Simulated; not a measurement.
# What PBE and CCSD(T) cost for PtB6

PtB6 has 7 atoms, and is taken here with a charge of +1 and with spin multiplicity 2. A run at the CCSD(T)/def2-SVP level (116 basis functions) finished in 19 s, on 4 threads of an Intel Xeon 6975P-C (Granite Rapids), building on an earlier run.

Neighbour distances: Pt–B 2.28 to 2.31 Å, B–B 1.59 to 1.60 Å. Single points, run with an electronic-structure code. Settings: unrestricted; no search from other starts; core potential; started from an earlier run. Each run used 4 threads of an Intel Xeon 6975P-C (Granite Rapids).

| Method | Basis | Energy (hartree) | Correlation energy (hartree) | Wall time | Notes |
| --- | --- | --- | --- | --- | --- |
| PBE-D4 | def2-TZVP (226 functions) | −267.81781 | – | 3.1 s | also forces |
| B97M-V | def2-TZVP (226 functions) | −268.06425 | – | 8.5 s |  |
| r²SCAN-D4 | def2-TZVP (226 functions) | −267.95180 | – | 6.0 s |  |
| LC-ωPBE | def2-TZVP (226 functions) | −267.79272 | – | 9.0 s |  |
| PBE0-D4 | def2-TZVP (226 functions) | −267.77057 | – | 4.5 s |  |
| ωB97X-V | def2-TZVP (226 functions) | −267.87522 | – | 23 s |  |
| MP2 | def2-TZVP (226 functions) | −267.03248 | −1.00580 | 4.4 s | 6 frozen orbitals |
| CCSD(T) | def2-SVP (116 functions) | −266.73107 | −0.87760 | 19 s | 6 frozen orbitals |

No ratio to PBE-D4/def2-TZVP is drawn for the higher levels, since the runs differ in settings. ⟨S²⟩ of the unrestricted determinant reaches 1.40, against 0.75 for a pure spin state. The T1 diagnostic reaches 0.048, so coupled cluster is less dependable here than usual.

The CCSD(T)/def2-SVP run was launched with `dft run in.yaml --threads 4 --pin off --events-out ev --progress --plain --max-ram 4787MiB`.

Each time is the wall time of a single run on a host shared with other jobs, which makes it rough. The times of the program are those of a development build of December 2026. Results belong to these settings; their convergence is not shown here.
